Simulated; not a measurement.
# The cost of calculations on C2H8GeO2Si

C2H8GeO2Si (SMILES O[SiH2]C=[CH][GeH2][OH]) has 14 atoms, and is taken here as neutral and with spin multiplicity 1. A run at the CCSD(T)/def2-TZVPP level (326 basis functions) needed 6.0 s, on one NVIDIA H100 GPU and 2 threads of an AMD EPYC 7R13 (Zen 3). Every run below took under ten seconds.

Neighbour distances include: Ge–O 1.80 Å, Ge–C 1.94 Å, Si–O 1.65 Å, Si–C 1.85 Å. Single points, computed with an electronic-structure code. Each run used one NVIDIA H100 GPU and 2 threads of an AMD EPYC 7R13 (Zen 3).

| Method | Basis | Energy (hartree) | Correlation energy (hartree) | HOMO–LUMO gap (eV) | Dipole (D) | Wall time | Notes |
| --- | --- | --- | --- | --- | --- | --- | --- |
| PBE-D4 | def2-TZVPP (326 functions) | −2597.39062 | – | 4.55 | 1.96 | 3.0 s | also forces |
| r²SCAN-D4 | def2-TZVPP (326 functions) | −2597.96674 | – | 5.06 | 2.04 | 3.4 s | also forces |
| B3LYP-D4 | def2-TZVPP (326 functions) | −2598.21541 | – | 6.52 | 2.11 | 1.9 s | also forces |
| PBE0-D4 | def2-TZVPP (326 functions) | −2597.48479 | – | 6.93 | – | 2.3 s |  |
| ωB97X-V | def2-TZVPP (326 functions) | −2597.81289 | – | 11.47 | – | 2.6 s |  |
| B2PLYP | def2-TZVPP (326 functions) | −2597.46372 | – | – | – | 2.6 s | 18 frozen orbitals |
| MP2 | def2-QZVPP (627 functions) | −2596.16134 | −1.51867 | – | – | 4.9 s | 18 frozen orbitals |
| CCSD(T) | def2-TZVPP (326 functions) | −2595.85416 | −1.27345 | – | – | 6.0 s | 18 frozen orbitals |

No ratio to PBE-D4/def2-TZVPP is drawn for the higher levels, because of different settings or a GPU on a shared host.

The CCSD(T)/def2-TZVPP run was launched with `dft run in.yaml --threads 2 --pin off --events-out ev --progress --plain --max-ram 22528MiB --backend cuda --devices 0, --max-vram 18GiB`.

Times are wall-clock times, each measured once on a shared host, where other jobs can slow it. Other jobs may have used the GPU too. The times of the program are those of a development build of December 2026. Unless noted, its times include a search for a lower state from other starts. The results hold for the settings shown, and need not be converged.
